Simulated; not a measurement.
# HgZn3: results and run times by method

The system is a crystal of composition HgZn3. A relaxation of cell and atoms at the r²SCAN level (4 atoms, 12×12×12 k mesh) finished in 1.8 min, on 1 thread of an Arm Neoverse V2. Every run below took under five minutes.

Starting cell: 4 atoms, space group Pm-3m, edges of 4.087 Å, angles of 90°, 17.06 Å³ per atom. Relaxations of cell and atoms, computed with an electronic-structure code. Settings: a 12×12×12 k mesh; no spin polarisation.
- PBE (plane waves to 420 eV with PAW; also fields on a grid): 70 s on 1 thread of an Intel Xeon at 2.7 GHz; relaxed volume 17.53 Å³/atom, no gap
- r²SCAN (plane waves to 500 eV with PAW): 1.8 min on 1 thread of an Arm Neoverse V2; relaxed volume 16.54 Å³/atom, no gap

No cost ratio is given, since the runs differ in hardware and settings.

The r²SCAN run was launched with `dft run input.yaml --threads 1 --pin off --max-ram 3072MiB --backend cpu --events-out ev --progress --plain --runs-dir out`.

Each time is the wall time of a single run on a shared host, where other jobs can slow it. The program was a development build of December 2026, and later builds may differ in speed. Results belong to these settings; their convergence is not shown here.
